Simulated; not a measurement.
# Timings for C3H12AlNO: HSE06 and B2PLYP

C3H12AlNO (SMILES C[O][Al-]([CH3])([CH3])[NH3+]) has 18 atoms, and is taken here as neutral and with spin multiplicity 3, which need not be its ground state. A run at the B2PLYP/def2-mTZVP level (158 basis functions) took 16 s, on 4 threads of an Arm Neoverse V2. Every run below took under a minute.

Neighbour distances include: Al–O 1.74 Å, Al–N 2.05 Å, Al–C 1.97 Å, C–O 1.39 Å. Single point with forces, run with an electronic-structure code. Settings: def2-TZVPP (365 functions); unrestricted. HSE06 took 25 s on 4 threads of an Arm Neoverse V2. Result: energy −493.50957 hartree, dipole 1.56 D.

Another geometry was used too. Neighbour distances include: Al–O 1.80 Å, Al–N 2.20 Å, Al–C 1.74 to 1.97 Å, C–O 1.52 Å. The geometry need not be a minimum. Single point, run with an electronic-structure code. Settings: def2-mTZVP (158 functions); unrestricted. B2PLYP (10 frozen orbitals) took 16 s on 4 threads of an Arm Neoverse V2. Result: energy −493.31004 hartree.

The B2PLYP/def2-mTZVP run was launched with `dft run in.yaml --threads 4 --pin off --events-out ev --progress --plain --max-ram 11315MiB`.

Times are wall-clock times, each measured once on a shared host, where other jobs can slow it. The program was a development build of December 2026, and later builds may differ in speed. Unless noted, its times include a search for a lower state from other starts. Results belong to these settings; their convergence is not shown here.
